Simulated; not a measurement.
# How long does r²SCAN take for BN2H3F2?

BN2H3F2 (SMILES N=[NH+][BH-](F)F) has 8 atoms, and is taken here as neutral and with spin multiplicity 1. A run at the r²SCAN-D4/def2-SVP level (85 basis functions) needed 0.98 s, on 1 thread of an AMD EPYC 9R45 (Zen 5). Every run below took under ten seconds.

Neighbour distances include: B–F 1.36 to 1.37 Å, N–N 1.23 Å, B–N 1.56 Å, N–H 1.03 Å. Single points, computed with an electronic-structure code. Each run used 1 thread of an AMD EPYC 9R45 (Zen 5).

| Method | Basis | Energy (hartree) | HOMO–LUMO gap (eV) | Wall time | Notes |
| --- | --- | --- | --- | --- | --- |
| r²SCAN-D4 | def2-SVP (85 functions) | −335.48908 | 2.78 | 0.98 s | no search from other starts |
| HF | STO-3G (28 functions) | −329.68109 | – | 0.12 s |  |

No cost ratio is given, since the runs differ in settings.

The r²SCAN-D4/def2-SVP run was launched with `dft run input.yaml --threads 1 --pin off --max-ram 2610MiB --events-out events.jsonl --progress --plain --runs-dir runs`.

Times are wall-clock times, each measured once on a host shared with other jobs, which makes it rough. The times of the program are those of a development build of December 2026. Unless noted, its times include a search for a lower state from other starts. The results hold for the settings shown, and need not be converged.
